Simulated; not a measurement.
# CH6InSi: results and run times by method

CH6InSi (SMILES [CH3][InH][SiH2]) has 9 atoms, and is taken here as neutral and with spin multiplicity 2. A run at the r²SCAN-D4/def2-SVP level (88 basis functions) needed 1.4 s, on 2 threads of an Intel Xeon 6975P-C (Granite Rapids). Every run below took under ten seconds.

Neighbour distances include: In–Si 2.61 Å, In–C 2.29 Å, In–H 1.83 Å, Si–H 1.49 Å. Single points, run with an electronic-structure code. Settings: unrestricted. Hardware for each run: 2 threads of an Intel Xeon 6975P-C (Granite Rapids).

| Method | Basis | Energy (hartree) | Wall time | Notes |
| --- | --- | --- | --- | --- |
| r²SCAN-D4 | def2-SVP (88 functions) | −521.15510 | 1.4 s | no search from other starts; core potential |
| HF | STO-3G (47 functions) | −6009.31716 | 0.38 s |  |

No ratio is drawn from the two times, since the runs differ in settings.

The r²SCAN-D4/def2-SVP run was launched with `dft run input.yaml --threads 2 --pin off --max-ram 4350MiB --events-out events.jsonl --progress --plain --runs-dir runs`.

Times are wall-clock times, each measured once on a host shared with other jobs, which makes it rough. The program was a development build of December 2026, and later builds may differ in speed. Unless noted, its times include a search for a lower state from other starts. The results hold for the settings shown, and need not be converged.
